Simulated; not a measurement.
# What PBE and r²SCAN cost for CoGa

The system is a crystal of composition CoGa. A relaxation of cell and atoms at the r²SCAN level (4 atoms, 6×6×6 k mesh) finished in 47 s, on 1 thread of a virtual AMD Turin (Zen 5). Every run below took under a minute.

Starting cell: 4 atoms, space group Fd-3m, edges of 4.077 Å, angles of 60°, 11.98 Å³ per atom. Relaxations of cell and atoms, computed with an electronic-structure code. Further output: populations. Settings: a 6×6×6 k mesh; spin-polarised.
- PBE (plane waves to 420 eV with PAW): 21 s on 1 thread of an Arm Neoverse V1; relaxed volume 12.63 Å³/atom, no gap, net moment 2.14 μB
- r²SCAN (plane waves to 500 eV with PAW): 47 s on 1 thread of a virtual AMD Turin (Zen 5); relaxed volume 12.54 Å³/atom, no gap, net moment 3.13 μB

No cost ratio is given, since the runs differ in hardware and settings.

The r²SCAN run was launched with `dft run input.yaml --threads 1 --pin off --max-ram 3072MiB --backend cpu --events-out ev --progress --plain --runs-dir out`.

Each time is the wall time of a single run on a host shared with other jobs, which makes it rough. The program was a development build of December 2026, and later builds may differ in speed. Some runs may not have reached the lowest state. The results hold for the settings shown, and need not be converged.
